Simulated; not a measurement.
Timings for SiN2H6: PBE and B3LYP

SiN2H6 has 9 atoms, and is taken here as neutral and with spin multiplicity 1. A geometry optimisation at the B3LYP/def2-SVP level (76 basis functions) finished in 39 s, on 1 thread of an AMD EPYC 7R43 (Zen 3).

Neighbour distances at the start: Si–N 1.73 Å, Si–H 1.53 Å, N–H 1.02 to 1.04 Å. No bond of normal length joins SiNH3 and NH3, which come within 2.67 Å. Geometry optimisation, run with an electronic-structure code. Settings: def2-SVP (76 functions). B3LYP took 39 s on 1 thread of an AMD EPYC 7R43 (Zen 3). Result: energy −402.44520 hartree, dipole 4.54 D.

Neighbour distances at the start: Si–N 1.74 Å, Si–H 1.55 Å, N–H 1.03 to 1.04 Å. No bond of normal length joins SiNH3 and NH3, which come within 2.63 Å. Geometry optimisation, run with an electronic-structure code. Settings: def2-SVP (76 functions). PBE-D4 took 18 s on 1 thread of an Arm Neoverse V1. Result: energy −402.12136 hartree, dipole 2.03 D.

The B3LYP run was launched with:
    dft run input.yaml --threads 1 --pin off --max-ram 2048MiB --backend cpu --events-out ev --progress --plain --runs-dir out

Each time is the wall time of a single run on a shared host, where other jobs can slow it. The program was a development build of December 2026, and later builds may differ in speed. Unless noted, its times include a search for a lower state from other starts. Results belong to these settings; their convergence is not shown here.
